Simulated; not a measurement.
# What r²SCAN and CCSD(T) cost for C6H10O2

C6H10O2 (SMILES C=CC(CC)OC=O) has 18 atoms, and is taken here as neutral and with spin multiplicity 1. A run at the CCSD(T)/def2-SVP level (162 basis functions) finished in 71 s, on 4 threads of an Arm Neoverse V1.

Neighbour distances: C–O 1.20 to 1.45 Å, C–C 1.33 to 1.53 Å, C–H 1.09 to 1.11 Å. Single points, computed with an electronic-structure code. Each one ran with 4 threads of an Arm Neoverse V1.
- MP2 (def2-TZVPP, 388 functions; 8 frozen orbitals): 14 s; energy −384.35437 hartree, correlation energy −1.46214 hartree
- CCSD(T) (def2-SVP, 162 functions; 8 frozen orbitals): 71 s; energy −383.75035 hartree, correlation energy −1.29650 hartree

No cost ratio is given, since the runs differ in settings.

Another geometry was used too. Neighbour distances: C–O 1.20 to 1.45 Å, C–C 1.32 to 1.53 Å, C–H 1.08 to 1.11 Å. Single point, computed with an electronic-structure code. Settings: def2-SVP (162 functions); no search from other starts. r²SCAN-D4 took 2.7 s on 4 threads of an Arm Neoverse V1. Result: energy −384.58290 hartree.

The CCSD(T)/def2-SVP run was launched with `dft run input.yaml --threads 4 --pin off --max-ram 8700MiB --events-out events.jsonl --progress --plain --runs-dir runs`.

Each time is the wall time of a single run on a shared host, where other jobs can slow it. The times of the program are those of a development build of December 2026. Unless noted, its times include a search for a lower state from other starts. The results hold for the settings shown, and need not be converged.
